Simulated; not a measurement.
# Timings for CH5FOSn: r²SCAN, CCSD(T) and more

CH5FOSn (SMILES [CH3][Sn-]([OH2+])[F]) has 9 atoms, and is taken here as neutral and with spin multiplicity 1. A run at the CCSD(T)/def2-SVP level (93 basis functions) took 36 s, on 1 thread of an AMD EPYC (Zen 3). Every run below took under a minute.

Neighbour distances include: Sn–F 2.05 Å, Sn–O 2.44 Å, Sn–C 2.23 Å, O–H 0.97 to 0.99 Å. Single points, computed with an electronic-structure code. Settings: core potential. Each run used 1 thread of an AMD EPYC (Zen 3).

| Method | Basis | Energy (hartree) | Correlation energy (hartree) | HOMO–LUMO gap (eV) | Dipole (D) | Wall time | Notes |
| --- | --- | --- | --- | --- | --- | --- | --- |
| PBE0 | def2-TZVPD (218 functions) | −430.41144 | – | 4.93 | 2.38 | 30 s | also forces |
| MP2 | def2-TZVPP (213 functions) | −429.58358 | −1.01360 | – | – | 27 s | 7 frozen orbitals |
| CCSD(T) | def2-SVP (93 functions) | −428.98208 | −0.68836 | – | – | 36 s | 7 frozen orbitals |

No ratio to PBE0/def2-TZVPD is drawn for MP2/def2-TZVPP or CCSD(T)/def2-SVP, since the runs differ in settings.

Another geometry was used too. Neighbour distances include: Sn–F 2.11 Å, Sn–O 2.55 Å, Sn–C 2.29 Å, O–H 0.96 to 0.97 Å. Single point, computed with an electronic-structure code. Settings: def2-SVP (93 functions); no search from other starts; core potential. r²SCAN-D4 took 6.9 s on 1 thread of an AMD EPYC (Zen 3). Result: energy −430.32174 hartree.

The CCSD(T)/def2-SVP run was launched with `dft run input.yaml --threads 1 --pin off --max-ram 2610MiB --events-out events.jsonl --progress --plain --runs-dir runs`.

Times are wall-clock times, each measured once on a host shared with other jobs, which makes it rough. The times of the program are those of a development build of December 2026. Unless noted, its times include a search for a lower state from other starts. The results hold for the settings shown, and need not be converged.
